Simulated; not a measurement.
# What PBE and r²SCAN cost for V3Pt

The system is a crystal of composition V3Pt. A relaxation of cell and atoms at the r²SCAN level (4 atoms, 6×6×6 k mesh) took 2.2 min, on 1 thread of an Arm Neoverse V1. Every run below took under five minutes.

Starting cell: 4 atoms, space group Pm-3m, edges of 3.918 Å, angles of 90°, 15.04 Å³ per atom. Relaxations of cell and atoms, run with an electronic-structure code. Settings: a 6×6×6 k mesh.

| Method | Basis | Relaxed volume (Å³/atom) | Gap (eV) | Net moment (μB) | Wall time | Hardware | Notes |
| --- | --- | --- | --- | --- | --- | --- | --- |
| PBE | PAW, 420 eV | 14.04 | none | – | 4.2 s | 2 threads, Intel Xeon 6975P-C (Granite Rapids) | no spin polarisation |
| PBEsol | PAW, 420 eV | 13.53 | none | – | 14 s | 1 thread, Arm Neoverse V1 | no spin polarisation |
| r²SCAN | PAW, 500 eV | 13.89 | none | 1.79 | 2.2 min | 1 thread, Arm Neoverse V1 | spin-polarised; also populations |

No ratio to PBE is drawn for r²SCAN, since the runs differ in hardware and settings.

The r²SCAN run was launched with `dft run input.yaml --threads 1 --pin off --max-ram 2560MiB --backend cpu --events-out ev --progress --plain --runs-dir out`.

Times are wall-clock times, each measured once on a shared host, where other jobs can slow it. The program was a development build of December 2026, and later builds may differ in speed. With spin, its times can include a search for a lower state. Some runs may not have reached the lowest state. The results hold for the settings shown, and need not be converged.
